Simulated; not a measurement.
# C3H6Au: results and run times by method

C3H6Au has 10 atoms, and is taken here with a charge of +1 and with spin multiplicity 1. A run at the CCSD(T)/def2-SVP level (104 basis functions) finished in 14 s, on 2 threads of an Intel Xeon at 2.7 GHz. Every run below took under a minute.

Neighbour distances: Au–C 2.08 Å, C–C 1.51 Å, C–H 1.10 Å. Single points, computed with an electronic-structure code. Settings: core potential. Each run used 2 threads of an Intel Xeon at 2.7 GHz.
- PBE0 (def2-TZVPD, 208 functions; also forces): 9.3 s; energy −253.24773 hartree, HOMO–LUMO gap 5.95 eV
- MP2 (def2-TZVPP, 233 functions; 3 frozen orbitals): 7.8 s; energy −252.77524 hartree, correlation energy −1.15247 hartree
- CCSD(T) (def2-SVP, 104 functions; 3 frozen orbitals): 14 s; energy −252.30855 hartree, correlation energy −0.82697 hartree

No ratio to PBE0/def2-TZVPD is drawn for MP2/def2-TZVPP or CCSD(T)/def2-SVP, since the runs differ in settings.

The CCSD(T)/def2-SVP run was launched with `dft run input.yaml --threads 2 --pin off --max-ram 4350MiB --events-out events.jsonl --progress --plain --runs-dir runs`.

Each time is the wall time of a single run on a shared host, where other jobs can slow it. The times of the program are those of a development build of December 2026. Unless noted, its times include a search for a lower state from other starts. The results hold for the settings shown, and need not be converged.
